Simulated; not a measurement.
What LDA and CCSD(T) cost for C2H2BF5O

C2H2BF5O (SMILES FB(F)OCC(F)(F)F) has 11 atoms, and is taken here as neutral and with spin multiplicity 1. A run at the CCSD(T)/def2-SVP level (136 basis functions) took 44 s, on 4 threads of an Arm Neoverse V1.

Neighbour distances include: C–F 1.33 to 1.34 Å, B–F 1.31 to 1.32 Å, C–O 1.40 Å, B–O 1.35 Å. Single points, computed with an electronic-structure code. Each run used 4 threads of an Arm Neoverse V1.

Method      Basis                       Energy (hartree)  Correlation energy (hartree)  HOMO–LUMO gap (eV)  Dipole (D)  Wall time  Notes
LDA         def2-TZVPP (307 functions)  −672.53450        –                             8.03                –           1.9 s
revPBE-D4   def2-TZVPP (307 functions)  −676.97637        –                             8.06                –           3.2 s
B97M-V      def2-TZVPP (307 functions)  −677.00003        –                             8.81                –           15 s
r²SCAN-D4   def2-TZVPP (307 functions)  −676.89544        –                             9.02                2.03        7.5 s      also forces
HSE06-D4    def2-TZVPP (307 functions)  −676.48938        –                             9.82                –           6.5 s
PBE0-D4     def2-TZVPP (307 functions)  −676.51824        –                             10.60               –           6.0 s
r²SCANh-D4  def2-TZVPP (307 functions)  −676.85991        –                             9.93                –           9.0 s
B2PLYP      def2-TZVPP (307 functions)  −676.79242        –                             –                   –           12 s       9 frozen orbitals
MP2         def2-TZVPP (307 functions)  −676.01341        −1.87623                      –                   –           8.0 s      9 frozen orbitals
RPA@PBE     def2-TZVPP (307 functions)  −676.85173        −2.82518                      –                   –           12 s       9 frozen orbitals
CCSD(T)     def2-SVP (136 functions)    −674.79951        −1.49489                      –                   –           44 s       9 frozen orbitals

With matching settings and hardware, B2PLYP/def2-TZVPP took about 6.1 times as long as LDA/def2-TZVPP, MP2/def2-TZVPP about 4.2 times and RPA@PBE/def2-TZVPP about 6.3 times. No ratio to LDA/def2-TZVPP is drawn for r²SCAN-D4/def2-TZVPP or CCSD(T)/def2-SVP, since the runs differ in settings.

The CCSD(T)/def2-SVP run was launched with:
    dft run in.yaml --threads 4 --pin off --events-out ev --progress --plain --max-ram 11315MiB

Times are wall-clock times, each measured once on a shared host, where other jobs can slow it. The times of the program are those of a development build of December 2026. Unless noted, its times include a search for a lower state from other starts. The results hold for the settings shown, and need not be converged.
